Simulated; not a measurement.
# How long does RPA@PBE take for Ca8O8?

Ca8O8 has 16 atoms, and is taken here as neutral and with spin multiplicity 1. A run at the RPA@PBE/def2-SVP level (304 basis functions) finished in 29 s, on 4 threads of an AMD EPYC 7B13 (Zen 3), building on an earlier run.

Neighbour distances: Ca–Ca 3.11 to 3.34 Å, Ca–O 2.15 to 2.30 Å. Single points, run with an electronic-structure code. Settings: no search from other starts. Each run used 4 threads of an AMD EPYC 7B13 (Zen 3).

| Method | Basis | Energy (hartree) | Correlation energy (hartree) | HOMO–LUMO gap (eV) | Wall time | Notes |
| --- | --- | --- | --- | --- | --- | --- |
| PBE-D4 | def2-SVP (304 functions) | −6020.14165 | – | 2.56 | 12 s | started from an earlier run |
| r²SCAN-D4 | def2-SVP (304 functions) | −6021.96717 | – | 3.10 | 33 s | started from an earlier run; also forces |
| HF | 6-31G (288 functions) | −6013.55117 | – | 8.51 | 17 s |  |
| B3LYP-D4 | 6-31G (288 functions) | −6023.43408 | – | 3.70 | 28 s |  |
| PBE0-D4 | def2-SVP (304 functions) | −6020.43387 | – | 4.29 | 31 s | started from an earlier run; also forces |
| MP2 | def2-SVP (304 functions) | −6015.42049 | −2.65767 | – | 27 s | 48 frozen orbitals; started from an earlier run |
| RPA@PBE | def2-SVP (304 functions) | −6016.41532 | −3.92623 | – | 29 s | 48 frozen orbitals; started from an earlier run |

With matching settings and hardware, B3LYP-D4/6-31G took about 1.6 times as long as HF/6-31G. No ratio to HF/6-31G is drawn for PBE0-D4/def2-SVP, MP2/def2-SVP or RPA@PBE/def2-SVP, since the runs differ in settings.

The RPA@PBE/def2-SVP run was launched with `dft run in.yaml --threads 4 --pin off --events-out ev --progress --plain --max-ram 6963MiB`.

Times are wall-clock times, each measured once on a shared host, where other jobs can slow it. The program was a development build of December 2026, and later builds may differ in speed. The results hold for the settings shown, and need not be converged.
